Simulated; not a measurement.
# Timings for Cu3Cl6: PBE, RPA@PBE and more

Cu3Cl6 has 9 atoms, and is taken here as neutral and with spin multiplicity 2. A run at the RPA@PBE/def2-SVP level (201 basis functions) needed 24 s, on 4 threads of an Arm Neoverse V1, building on an earlier run.

Neighbour distances: Cu–Cu 2.72 to 2.87 Å, Cu–Cl 2.12 to 2.85 Å. Single points, run with an electronic-structure code. Settings: unrestricted; no search from other starts. Each run used 4 threads of an Arm Neoverse V1.

| Method | Basis | Energy (hartree) | Correlation energy (hartree) | Wall time | Notes |
| --- | --- | --- | --- | --- | --- |
| PBE-D4 | def2-SVP (201 functions) | −7679.61530 | – | 17 s | started from an earlier run |
| r²SCAN-D4 | def2-TZVP (357 functions) | −7682.94768 | – | 82 s | started from an earlier run |
| HF | STO-3G (108 functions) | −7589.04784 | – | 60 s |  |
| PBE0-D4 | def2-SVP (201 functions) | −7679.84056 | – | 40 s | started from an earlier run |
| MP2 | def2-SVP (201 functions) | −7674.12817 | −1.48945 | 66 s | 57 frozen orbitals; started from an earlier run |
| RPA@PBE | def2-SVP (201 functions) | −7674.83555 | −2.57644 | 24 s | 57 frozen orbitals; started from an earlier run |

No ratio to PBE-D4/def2-SVP is drawn for the higher levels, because of different settings or a start from an earlier run. ⟨S²⟩ of the unrestricted determinant reaches 4.62, against 0.75 for a pure spin state.

The RPA@PBE/def2-SVP run was launched with `dft run in.yaml --threads 4 --pin off --events-out ev --progress --plain --max-ram 6963MiB`.

Each time is the wall time of a single run on a shared host, where other jobs can slow it. The times of the program are those of a development build of December 2026. Results belong to these settings; their convergence is not shown here.
